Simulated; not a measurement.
# The cost of calculations on InH5O3

InH5O3 has 9 atoms, and is taken here as neutral and with spin multiplicity 1. A run at the CCSD(T)/def2-TZVPP level (213 basis functions) finished in 1.8 min, on 4 threads of an Arm Neoverse V2. Every run below took under five minutes.

Neighbour distances: In–O 2.18 to 2.56 Å, O–H 0.96 to 0.99 Å. No bond of normal length joins InH3O2 and H2O, which come within 1.70 Å. The geometry need not be a minimum. Single points, run with an electronic-structure code. Settings: core potential. Each run used 4 threads of an Arm Neoverse V2.

| Method | Basis | Energy (hartree) | Correlation energy (hartree) | HOMO–LUMO gap (eV) | Wall time | Notes |
| --- | --- | --- | --- | --- | --- | --- |
| BLYP-D4 | def2-TZVPP (213 functions) | −418.93679 | – | – | 1.7 s |  |
| PBE-D4 | def2-TZVPP (213 functions) | −418.76805 | – | – | 1.6 s |  |
| B97M-V | def2-TZVPP (213 functions) | −418.92493 | – | – | 6.5 s |  |
| r²SCAN-D4 | def2-TZVPP (213 functions) | −418.95862 | – | – | 2.8 s |  |
| B3LYP-D4 | def2-TZVPP (213 functions) | −419.08548 | – | – | 2.1 s |  |
| PBE0-D4 | def2-TZVPP (213 functions) | −418.75722 | – | 5.74 | 2.3 s |  |
| ωB97M-V | def2-TZVPP (213 functions) | −418.86809 | – | – | 6.5 s |  |
| PBE-QIDH | def2-TZVPP (213 functions) | −418.51780 | – | – | 4.3 s | 7 frozen orbitals |
| MP2 | def2-QZVPP (403 functions) | −418.19901 | −1.31430 | – | 14 s | 7 frozen orbitals |
| RPA@PBE | def2-TZVPP (213 functions) | −418.38818 | −1.57417 | – | 4.6 s | 7 frozen orbitals |
| CCSD(T) | def2-TZVPP (213 functions) | −417.96978 | −1.09716 | – | 1.8 min | 7 frozen orbitals |

On like hardware and at like settings, PBE-QIDH/def2-TZVPP took about 2.7 times as long as PBE-D4/def2-TZVPP, RPA@PBE/def2-TZVPP about 2.9 times and CCSD(T)/def2-TZVPP about 67 times. No ratio to PBE-D4/def2-TZVPP is drawn for MP2/def2-QZVPP, since the runs differ in settings.

The CCSD(T)/def2-TZVPP run was launched with `dft run in.yaml --threads 4 --pin off --events-out ev --progress --plain --max-ram 9574MiB`.

Times are wall-clock times, each measured once on a host shared with other jobs, which makes it rough. The times of the program are those of a development build of December 2026. Unless noted, its times include a search for a lower state from other starts. Results belong to these settings; their convergence is not shown here.
